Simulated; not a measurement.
# How long does PBE-QIDH take for C4H7Cu?

C4H7Cu has 12 atoms, and is taken here as neutral and with spin multiplicity 3, which need not be its ground state. A run at the PBE-QIDH/def2-TZVP level (211 basis functions) finished in 20 s, on 2 threads of an AMD EPYC 7R13 (Zen 3), building on an earlier run.

Neighbour distances: Cu–C 1.86 to 2.04 Å, C–C 1.33 to 1.47 Å, C–H 1.10 to 1.11 Å. Single points, run with an electronic-structure code. Settings: unrestricted; no search from other starts. Hardware for each run: 2 threads of an AMD EPYC 7R13 (Zen 3).

| Method | Basis | Energy (hartree) | Wall time | Notes |
| --- | --- | --- | --- | --- |
| PBE-D4 | def2-TZVP (211 functions) | −1796.62955 | 5.5 s | started from an earlier run |
| r²SCAN-D4 | def2-TZVP (211 functions) | −1796.97320 | 12 s | started from an earlier run |
| HF | 6-31G (77 functions) | −1794.03097 | 2.0 s |  |
| B3LYP-D4 | 6-31G (77 functions) | −1796.75452 | 3.9 s |  |
| PBE0-D4 | def2-TZVP (211 functions) | −1796.63066 | 11 s | started from an earlier run |
| ωB97X-V | def2-TZVP (211 functions) | −1796.84946 | 32 s | started from an earlier run |
| PBE-QIDH | def2-TZVP (211 functions) | −1796.28362 | 20 s | 13 frozen orbitals; started from an earlier run |

At the same numerical settings on the same kind of machine, B3LYP-D4/6-31G took about 2.0 times as long as HF/6-31G. No ratio to HF/6-31G is drawn for PBE0-D4/def2-TZVP, ωB97X-V/def2-TZVP or PBE-QIDH/def2-TZVP, since the runs differ in settings.

The PBE-QIDH/def2-TZVP run was launched with `dft run in.yaml --threads 2 --pin off --events-out ev --progress --plain --max-ram 32768MiB --backend cpu`.

Times are wall-clock times, each measured once on a shared host, where other jobs can slow it. The program was a development build of December 2026, and later builds may differ in speed. Results belong to these settings; their convergence is not shown here.
